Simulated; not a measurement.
# Timings for Zn7Ga16O31: PBEsol and HSE06

The system is a supercell of composition Zn7Ga16O31. A run at the HSE06 level (54 atoms, 1×1×1 shifted k mesh) finished in 6.5 min, on 8 threads of an Arm Neoverse N1.

Starting cell: 54 atoms, edges of 8.340 Å, angles of 90°, 10.74 Å³ per atom. Relaxation of the atoms, run with an electronic-structure code. Further output: populations. Settings: plane waves to 420 eV with PAW; a 1×1×1 shifted k mesh; no spin polarisation; symmetry off. PBEsol took 84 s on 8 threads of an Arm Neoverse V2. Result: gap 2.97 eV.

Cell: 54 atoms, edges of 8.340 Å, angles of 90°, 10.74 Å³ per atom. Its atoms' positions may differ from those above. Single point with forces, populations and analysis of states, run with an electronic-structure code. Settings: plane waves to 420 eV with PAW; a 1×1×1 shifted k mesh; no spin polarisation; symmetry off. HSE06 took 6.5 min on 8 threads of an Arm Neoverse N1. Result: gap 4.53 eV, largest force 0.343 eV/Å.

The HSE06 run was launched with `dft run in.yaml --threads 8 --pin off --max-ram 13300MiB --runs-dir r --events-out ev --progress --plain`.

Times are wall-clock times, each measured once on a host shared with other jobs, which makes it rough. The program was a development build of December 2026, and later builds may differ in speed. Gaps lie between the cell's highest filled and lowest empty level on the k mesh. The 1×1×1 mesh is coarse, and a denser one would cost more. The results hold for the settings shown, and need not be converged.
